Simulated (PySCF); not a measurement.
# C6H9F at 3 levels of theory: results, times and hardware

C6H9F (SMILES FC1=CCCCC1) has 16 atoms, and is taken here as neutral and with spin multiplicity 1. An NMR calculation at the PBE0/pcSseg-1 level (164 basis functions) finished in 19 s in PySCF, on 1 thread of an Arm Neoverse V1. Every run below took under a minute.

Neighbour distances: C–F 1.36 Å, C–C 1.32 to 1.53 Å, C–H 1.08 to 1.10 Å. NMR calculations, computed with PySCF 2.14.0 (with in-house routines). Settings: density fitting. Hardware for each run: 1 thread of an Arm Neoverse V1.
- BP86 (STO-3G, 44 functions): 4.2 s; mean C shielding 178.6 ppm, mean H shielding 31.36 ppm, HOMO–LUMO gap 5.76 eV
- PBE0 (pcSseg-1, 164 functions; also field gradients): 19 s; mean C shielding 122.0 ppm, mean H shielding 29.39 ppm, HOMO–LUMO gap 7.59 eV
- X3LYP (ANO-RCC-VDZP, 143 functions): 30 s; mean C shielding 123.1 ppm, mean H shielding 29.52 ppm, HOMO–LUMO gap 6.61 eV

No ratio to BP86/STO-3G is drawn for PBE0/pcSseg-1 or X3LYP/ANO-RCC-VDZP, since the runs differ in settings.

Each time is the wall time of a single run on a host shared with other jobs, which makes it rough. Results belong to these settings; their convergence is not shown here.
